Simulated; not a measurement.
What r²SCAN and CCSD(T) cost for C4H7NO2Si

C4H7NO2Si (SMILES COc1ncoc1[SiH3]) has 15 atoms, and is taken here as neutral and with spin multiplicity 1. A run at the CCSD(T)/def2-SVP level (151 basis functions) needed 1.9 min, on 2 threads of an Intel Xeon at 2.5 GHz (Skylake/Cascade Lake). Every run below took under five minutes.

Neighbour distances include: Si–C 1.86 Å, C–O 1.33 to 1.41 Å, C–N 1.30 to 1.37 Å, C–C 1.38 Å. Single points, run with an electronic-structure code. Hardware for each run: 2 threads of an Intel Xeon at 2.5 GHz (Skylake/Cascade Lake).

Method   Basis                       Energy (hartree)  Correlation energy (hartree)  Wall time  Notes
MP2      def2-TZVPP (357 functions)  −650.19354        −1.42342                      45 s       12 frozen orbitals
CCSD(T)  def2-SVP (151 functions)    −649.49510        −1.24380                      1.9 min    12 frozen orbitals

No cost ratio is given, since the runs differ in settings.

Another geometry was used too. Neighbour distances include: Si–C 1.87 Å, C–O 1.33 to 1.42 Å, C–N 1.30 to 1.36 Å, C–C 1.38 Å. Single point, computed with an electronic-structure code. Settings: def2-SVP (151 functions); no search from other starts. r²SCAN-D4 took 5.7 s on 2 threads of an Intel Xeon at 2.5 GHz (Skylake/Cascade Lake). Result: energy −650.71466 hartree, HOMO–LUMO gap 4.42 eV.

The CCSD(T)/def2-SVP run was launched with:
    dft run input.yaml --threads 2 --pin off --max-ram 5220MiB --events-out events.jsonl --progress --plain --runs-dir runs

Each time is the wall time of a single run on a shared host, where other jobs can slow it. The times of the program are those of a development build of December 2026. Unless noted, its times include a search for a lower state from other starts. Results belong to these settings; their convergence is not shown here.
